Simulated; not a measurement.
# Y12N12: results and run times by method

The system is a slab of composition Y12N12. A run at the HSE06 level (24 atoms, 4×3×1 k mesh) took 26 s, on one NVIDIA GB300 GPU and 8 threads of an Arm Neoverse V2.

Cell: 24 atoms, edges of 3.434, 4.856 and 31.887 Å, angles of 90°. Single point with forces, populations and analysis of states, run with an electronic-structure code. Settings: plane waves to 420 eV with PAW; a 4×3×1 k mesh; no spin polarisation. HSE06 took 26 s on one NVIDIA GB300 GPU and 8 threads of an Arm Neoverse V2. Result: gap 1.10 eV, largest force 0.154 eV/Å.

Starting cell: 24 atoms, edges of 3.434, 4.856 and 31.887 Å, angles of 90°. Its atoms' positions may differ from those above. Relaxation of the atoms, run with an electronic-structure code. Further output: populations. Settings: plane waves to 420 eV with PAW; a 6×4×1 k mesh; no spin polarisation. PBEsol took 12 s on one NVIDIA GB300 GPU and 8 threads of an Arm Neoverse V2. Result: gap 0.23 eV.

The HSE06 run was launched with `dft run in.yaml --threads 8 --pin off --max-ram 118750MiB --runs-dir r --events-out ev --progress --plain --backend cuda --devices 0,`.

Times are wall-clock times, each measured once on a host shared with other jobs, which makes it rough. Other jobs may have used the GPU too. The times of the program are those of a development build of December 2026. Gaps lie between the cell's highest filled and lowest empty level on the k mesh. Results belong to these settings; their convergence is not shown here.
